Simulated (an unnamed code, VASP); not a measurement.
# WMoO6: results and run times by method

The system is a crystal of composition WMoO6. A relaxation of cell and atoms at the r²SCAN+rVV10 level (8 atoms, 6×6×6 k mesh) finished in 20 min in VASP, with 1 MPI rank on an Intel Xeon (Emerald Rapids).

Starting cell: 8 atoms, space group Fm-3m, edges of 5.365 Å, angles of 60°, 13.65 Å³ per atom. Relaxation of cell and atoms, computed with VASP 6.6.1. Settings: plane waves to 660 eV with PAW (Mo_sv, O, W_sv); a 6×6×6 k mesh; no spin polarisation. r²SCAN+rVV10 took 20 min with 1 MPI rank on an Intel Xeon (Emerald Rapids). Result: relaxed volume 13.66 Å³/atom, gap 0.50 eV.

The time of r²SCAN+rVV10 includes a first relaxation with PBE, which took 4.3 min.

Starting cell: 8 atoms, space group P1, edges of 5.384, 5.325 and 5.319 Å, angles of 61°, 60.5° and 60.6°, 13.69 Å³ per atom. Relaxation of cell and atoms, run with the unnamed code. Further output: fields on a grid. Settings: plane waves to 420 eV with PAW; a 4×4×4 k mesh; no spin polarisation; PBEsol. Result: relaxed volume 13.77 Å³/atom, gap 1.80 eV.

Each step of the r²SCAN+rVV10 run was launched with `mpirun -np 1 vasp_std > vasp.out`.

Each time is the wall time of a single run on a shared host, where other jobs can slow it. The unnamed code was a development build of December 2026. Gaps are read on the k mesh, which can miss the band edges. The results hold for the settings shown, and need not be converged.
